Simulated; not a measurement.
Timings for Si2NH5Cl: HF and r²SCAN

Si2NH5Cl (SMILES N[SiH2][SiH]Cl) has 9 atoms, and is taken here as neutral and with spin multiplicity 2. A run at the r²SCAN-D4/def2-SVP level (93 basis functions) took 1.7 s, on 2 threads of an Intel Xeon 6975P-C (Granite Rapids). Every run below took under ten seconds.

Neighbour distances include: Si–Cl 2.06 Å, Si–Si 2.30 Å, Si–N 1.73 Å, Si–H 1.47 Å. Single points, run with an electronic-structure code. Settings: unrestricted. Hardware for each run: 2 threads of an Intel Xeon 6975P-C (Granite Rapids).

Method     Basis                    Energy (hartree)  Wall time  Notes
r²SCAN-D4  def2-SVP (93 functions)  −1096.48056       1.7 s      no search from other starts
HF         STO-3G (37 functions)    −1082.46877       0.16 s

No ratio is drawn from the two times, since the runs differ in settings.

The r²SCAN-D4/def2-SVP run was launched with:
    dft run input.yaml --threads 2 --pin off --max-ram 4350MiB --events-out events.jsonl --progress --plain --runs-dir runs

Each time is the wall time of a single run on a host shared with other jobs, which makes it rough. The program was a development build of December 2026, and later builds may differ in speed. Unless noted, its times include a search for a lower state from other starts. Results belong to these settings; their convergence is not shown here.
